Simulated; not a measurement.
# What PBE and PBE0 cost for ZnH2OClF

ZnH2OClF has 6 atoms, and is taken here as neutral and with spin multiplicity 1. A geometry optimisation at the PBE0-D4/def2-mTZVP level (104 basis functions) took 42 s, on 2 threads of an Intel Xeon Platinum 8259CL (Cascade Lake).

Neighbour distances at the start: Zn–Cl 2.21 Å, Zn–O 1.77 Å, F–H 0.93 Å, O–H 0.96 Å. No bond of normal length joins ZnHOCl and HF, which come within 2.57 Å. Geometry optimisation, run with an electronic-structure code. Settings: def2-mTZVP (104 functions). PBE0-D4 took 42 s on 2 threads of an Intel Xeon Platinum 8259CL (Cascade Lake). Result: energy −2415.44801 hartree, dipole 1.74 D.

Neighbour distances at the start: Zn–Cl 2.10 Å, Zn–O 1.80 Å, F–H 0.93 Å, O–H 0.98 Å. No bond of normal length joins ZnHOCl and HF, which come within 2.20 Å. Geometry optimisation, run with an electronic-structure code. Settings: def2-SVP (87 functions). PBE took 29 s on 2 threads of an Arm Neoverse V1. Result: energy −2414.78100 hartree, dipole 3.36 D.

The PBE0-D4/def2-mTZVP run was launched with `dft run input.yaml --threads 2 --pin off --max-ram 3072MiB --backend cpu --events-out ev --progress --plain --runs-dir out`.

Each time is the wall time of a single run on a host shared with other jobs, which makes it rough. The program was a development build of December 2026, and later builds may differ in speed. Unless noted, its times include a search for a lower state from other starts. The results hold for the settings shown, and need not be converged.
